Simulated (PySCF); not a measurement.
# C17H21P at 2 levels of theory: results, times and hardware

C17H21P (SMILES Cc1ccc(P(c2ccc(C)cc2)C(C)C)cc1) has 39 atoms, and is taken here as neutral and with spin multiplicity 1. An NMR calculation at the PBE0/pcSseg-2 level (949 basis functions) finished in 1.8 min in PySCF, on 4 threads of an Arm Neoverse V1.

Neighbour distances: C–P 1.83 to 1.88 Å, C–C 1.39 to 1.53 Å, C–H 1.09 to 1.11 Å. NMR calculations, computed with PySCF 2.14.0 (with in-house routines). Settings: pcSseg-2 (949 functions); density fitting. Each one ran with 4 threads of an Arm Neoverse V1.
- KT3: 51 s; mean C shielding 81.8 ppm, mean H shielding 27.55 ppm, HOMO–LUMO gap 3.56 eV
- PBE0: 1.8 min; mean C shielding 76.3 ppm, mean H shielding 27.34 ppm, HOMO–LUMO gap 5.26 eV

No cost ratio is given, since the runs differ in settings.

Each time is the wall time of a single run on a host shared with other jobs, which makes it rough. Results belong to these settings; their convergence is not shown here.
